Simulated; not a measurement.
# C2HFO2 at 2 levels of theory: results, times and hardware

C2HFO2 (SMILES OC1=C(F)O1) has 6 atoms, and is taken here as neutral and with spin multiplicity 1. A geometry optimisation at the B3LYP/def2-SVP level (75 basis functions) finished in 51 s, on 1 thread of an Arm Neoverse V2.

Neighbour distances at the start: C–F 1.25 Å, C–O 1.33 to 1.39 Å, C–C 1.35 Å, O–H 0.95 Å. Geometry optimisations, run with an electronic-structure code. Settings: def2-SVP (75 functions).

| Method | Energy (hartree) | Dipole (D) | Wall time | Hardware |
| --- | --- | --- | --- | --- |
| PBE-D4 | −326.40016 | 3.17 | 24 s | 2 threads, Arm Neoverse V1 |
| B3LYP | −326.72364 | 2.83 | 51 s | 1 thread, Arm Neoverse V2 |

No ratio is drawn from the two times, since the runs differ in hardware and settings.

The B3LYP run was launched with `dft run input.yaml --threads 1 --pin off --max-ram 2048MiB --backend cpu --events-out ev --progress --plain --runs-dir out`.

Each time is the wall time of a single run on a shared host, where other jobs can slow it. The times of the program are those of a development build of December 2026. Unless noted, its times include a search for a lower state from other starts. The results hold for the settings shown, and need not be converged.
